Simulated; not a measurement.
# What r²SCAN and CCSD(T) cost for GeN2H7

GeN2H7 (SMILES N[NH2+][GeH3]) has 10 atoms, and is taken here with a charge of +1 and with spin multiplicity 1. A run at the CCSD(T)/def2-SVP level (95 basis functions) took 29 s, on 2 threads of an AMD EPYC (Zen 3). Every run below took under a minute.

Neighbour distances: Ge–N 2.02 Å, N–N 1.43 Å, Ge–H 1.52 Å, N–H 1.02 to 1.04 Å. Single points, run with an electronic-structure code. Hardware for each run: 2 threads of an AMD EPYC (Zen 3).

| Method | Basis | Energy (hartree) | Correlation energy (hartree) | HOMO–LUMO gap (eV) | Wall time | Notes |
| --- | --- | --- | --- | --- | --- | --- |
| PBE0 | def2-TZVPD (191 functions) | −2190.08627 | – | 7.81 | 22 s | also forces |
| MP2 | def2-TZVPP (208 functions) | −2188.81600 | −0.68895 | – | 23 s | 11 frozen orbitals |
| CCSD(T) | def2-SVP (95 functions) | −2188.35813 | −0.62954 | – | 29 s | 11 frozen orbitals |

No ratio to PBE0/def2-TZVPD is drawn for MP2/def2-TZVPP or CCSD(T)/def2-SVP, since the runs differ in settings.

Another geometry was used too. Neighbour distances: Ge–N 2.06 Å, N–N 1.44 Å, Ge–H 1.49 to 1.50 Å, N–H 1.02 to 1.03 Å. Single point, run with an electronic-structure code. Settings: def2-SVP (95 functions); no search from other starts. r²SCAN-D4 took 7.2 s on 2 threads of an AMD EPYC (Zen 3). Result: energy −2190.00938 hartree.

The CCSD(T)/def2-SVP run was launched with `dft run input.yaml --threads 2 --pin off --max-ram 4350MiB --events-out events.jsonl --progress --plain --runs-dir runs`.

Times are wall-clock times, each measured once on a host shared with other jobs, which makes it rough. The program was a development build of December 2026, and later builds may differ in speed. Unless noted, its times include a search for a lower state from other starts. Results belong to these settings; their convergence is not shown here.
